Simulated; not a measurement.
# How long does HSE06 take for CoCd31Te32?

The system is a supercell of composition CoCd31Te32 with a charge of +1 per cell. A run at the HSE06 level (64 atoms, 1×1×1 shifted k mesh) finished in 1.8 min, on one NVIDIA GB200 GPU and 8 threads of an Arm Neoverse V2. Every run below took under five minutes.

Cell: 64 atoms, edges of 12.979 Å, angles of 90°, 34.16 Å³ per atom. Single point with forces, populations and analysis of states, run with an electronic-structure code. Settings: plane waves to 420 eV with PAW; a 1×1×1 shifted k mesh; no spin polarisation; symmetry off. HSE06 took 1.8 min on one NVIDIA GB200 GPU and 8 threads of an Arm Neoverse V2. Result: gap 1.13 eV, largest force 0.439 eV/Å.

Starting cell: 64 atoms, edges of 12.979 Å, angles of 90°, 34.16 Å³ per atom. Its atoms' positions may differ from those above. Relaxation of the atoms, computed with an electronic-structure code. Further output: populations. Settings: plane waves to 420 eV with PAW; a 1×1×1 shifted k mesh; no spin polarisation; symmetry off. PBEsol took 10 s on one NVIDIA GB200 GPU and 8 threads of an Arm Neoverse V2. Result: gap 0.14 eV.

The HSE06 run was launched with `dft run in.yaml --threads 8 --pin off --max-ram 118750MiB --runs-dir r --events-out ev --progress --plain --backend cuda --devices 0, --max-vram 170GiB`.

Each time is the wall time of a single run on a host shared with other jobs, which makes it rough. Other jobs may have used the GPU too. The program was a development build of December 2026, and later builds may differ in speed. Gaps lie between the cell's highest filled and lowest empty level on the k mesh. The results hold for the settings shown, and need not be converged.
